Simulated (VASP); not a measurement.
# Timings for PoTeI: PBE, r²SCAN and more

The system is a crystal of composition PoTeI. A run at the r²SCAN level (3 atoms, 8×8×6 k mesh) needed 4.8 min in VASP, with 1 MPI rank on an Intel Xeon Platinum 8488C (Sapphire Rapids).

Cell: 3 atoms, space group P3m1, edges of 4.800, 4.800 and 5.960 Å, angles of 90°, 90° and 120°, 39.64 Å³ per atom. Single points with forces and stress, run with VASP 6.6.1. Settings: an 8×8×6 k mesh; no spin polarisation.

| Method | Basis | Gap (eV) | Pressure (GPa) | Largest force (eV/Å) | Wall time | Hardware | Notes |
| --- | --- | --- | --- | --- | --- | --- | --- |
| LDA | PAW (I, Po_d, Te), 500 eV | none | −3.0 | 0.087 | 61 s | 1 MPI rank, Intel Xeon Platinum 8375C (Ice Lake) |  |
| PBE | PAW (I, Po_d, Te), 500 eV | none | −0.2 | 0.004 | 64 s | 1 MPI rank, Intel Xeon Platinum 8375C (Ice Lake) |  |
| r²SCAN | PAW (I, Po_d, Te), 550 eV | none | −0.6 | 0.168 | 4.8 min | 1 MPI rank, Intel Xeon Platinum 8488C (Sapphire Rapids) | also fields on a grid |

No ratio to PBE is drawn for r²SCAN, since the runs differ in hardware and settings. The time of r²SCAN includes a first step with PBE, which took 74 s.

Each step of the r²SCAN run was launched with `mpirun -np 1 vasp_std > vasp.out`.

Each time is the wall time of a single run on a host shared with other jobs, which makes it rough. Results belong to these settings; their convergence is not shown here.
